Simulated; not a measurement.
# GaBAsNH6: results and run times by method

GaBAsNH6 (SMILES B[As](N)[GaH2]) has 10 atoms, and is taken here as neutral and with spin multiplicity 1. A run at the CCSD(T)/def2-TZVPP level (242 basis functions) needed 3.8 min, on 4 threads of an Arm Neoverse V2. Every run below took under five minutes.

Neighbour distances include: Ga–As 2.42 Å, As–N 1.86 Å, B–As 1.94 Å, Ga–H 1.56 to 1.57 Å. Single points, run with an electronic-structure code. Each run used 4 threads of an Arm Neoverse V2.

| Method | Basis | Energy (hartree) | Correlation energy (hartree) | HOMO–LUMO gap (eV) | Dipole (D) | Wall time | Notes |
| --- | --- | --- | --- | --- | --- | --- | --- |
| LDA | def2-TZVPP (242 functions) | −4236.86570 | – | 2.36 | – | 1.3 s |  |
| BLYP-D4 | def2-TZVPP (242 functions) | −4244.05161 | – | 2.42 | – | 2.3 s |  |
| B97M-V | def2-TZVPP (242 functions) | −4243.17980 | – | 2.80 | – | 11 s |  |
| r²SCAN-D4 | def2-TZVPP (242 functions) | −4243.88973 | – | 2.81 | 1.31 | 5.0 s | also forces |
| HSE06-D4 | def2-TZVPP (242 functions) | −4243.33063 | – | 3.46 | – | 4.2 s |  |
| PBE0-D4 | def2-TZVPP (242 functions) | −4243.33497 | – | 4.22 | – | 3.7 s |  |
| r²SCANh-D4 | def2-TZVPP (242 functions) | −4243.86923 | – | 3.47 | – | 6.5 s |  |
| B2PLYP | def2-TZVPP (242 functions) | −4243.14324 | – | – | – | 6.5 s | 20 frozen orbitals |
| MP2 | def2-QZVPP (472 functions) | −4241.55620 | −1.37912 | – | – | 27 s | 20 frozen orbitals |
| RPA@PBE | def2-TZVPP (242 functions) | −4241.34958 | −1.33871 | – | – | 5.0 s | 20 frozen orbitals |
| CCSD(T) | def2-TZVPP (242 functions) | −4240.97642 | −0.88869 | – | – | 3.8 min | 20 frozen orbitals |

At the same numerical settings on the same kind of machine, B2PLYP/def2-TZVPP took about 5.0 times as long as LDA/def2-TZVPP, RPA@PBE/def2-TZVPP about 3.9 times and CCSD(T)/def2-TZVPP about 170 times. No ratio to LDA/def2-TZVPP is drawn for r²SCAN-D4/def2-TZVPP or MP2/def2-QZVPP, since the runs differ in settings.

The CCSD(T)/def2-TZVPP run was launched with `dft run in.yaml --threads 4 --pin off --events-out ev --progress --plain --max-ram 10444MiB`.

Times are wall-clock times, each measured once on a host shared with other jobs, which makes it rough. The times of the program are those of a development build of December 2026. Unless noted, its times include a search for a lower state from other starts. Results belong to these settings; their convergence is not shown here.
